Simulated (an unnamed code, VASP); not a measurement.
# How long does HSE06 take for TlBi?

The system is a crystal of composition TlBi. A run at the HSE06 level (2 atoms, 4×4×4 k mesh) finished in 33 min in VASP, with 1 MPI rank on an Intel Xeon Platinum 8488C (Sapphire Rapids).

Cell: 2 atoms, space group F-43m, edges of 4.890 Å, angles of 60°, 41.33 Å³ per atom. Single points, run with VASP 6.6.1. Settings: plane waves to 520 eV with PAW (Bi_d, Tl_d); no spin polarisation. Each run used 1 MPI rank on an Intel Xeon Platinum 8488C (Sapphire Rapids).

| Method | k mesh | Gap (eV) | Pressure (GPa) | Wall time | Notes |
| --- | --- | --- | --- | --- | --- |
| PBE | 6×6×6 | none | 1.2 | 15 s |  |
| r²SCAN | 6×6×6 | none | 0.0 | 86 s |  |
| HSE06 | 4×4×4 | none | 0.1 | 33 min | also fields on a grid |

No ratio to PBE is drawn for r²SCAN or HSE06, because of different settings or possibly different loads on the hosts. The times of r²SCAN and HSE06 include a first step with PBE, which took 26 s and 10 s.

The cell is the same as above. Single points, computed with the unnamed code. Settings: no spin polarisation.

| Method | Basis | k mesh | Gap (eV) | Pressure (GPa) | Hardware | Notes |
| --- | --- | --- | --- | --- | --- | --- |
| PBE | PAW, 420 eV | 4×4×4 | none | 1.6 | 4 threads, Arm Neoverse N1 | also forces, stress and fields on a grid |
| r²SCAN | PAW, 500 eV | 6×6×6 | none | – | 4 threads, Intel Xeon 6975P-C (Granite Rapids) | also bands on a path and Wannier functions |
| HSE06 | PAW, 420 eV | 4×4×4 | none | 0.1 | 4 threads, Arm Neoverse N1 | also forces and stress |

No ratio to PBE is drawn for r²SCAN or HSE06, since the runs differ in hardware or settings.

Starting cell: 2 atoms, space group F-43m, edges of 4.960 Å, angles of 60°, 43.15 Å³ per atom. Relaxation of cell and atoms, computed with VASP 6.6.1. Settings: plane waves to 600 eV with PAW (Bi_d, Tl_d); a 6×6×6 k mesh; no spin polarisation. r²SCAN took 3.9 min with 1 MPI rank on an AMD EPYC 9R45 (Zen 5). Result: relaxed volume 41.34 Å³/atom, no gap.

The time of r²SCAN includes a first step with PBE, which took 16 s.

Each step of the HSE06 (VASP) run was launched with `mpirun -np 1 vasp_std > vasp.out`.

Times are wall-clock times, each measured once on a shared host, where other jobs can slow it. The results hold for the settings shown, and need not be converged.
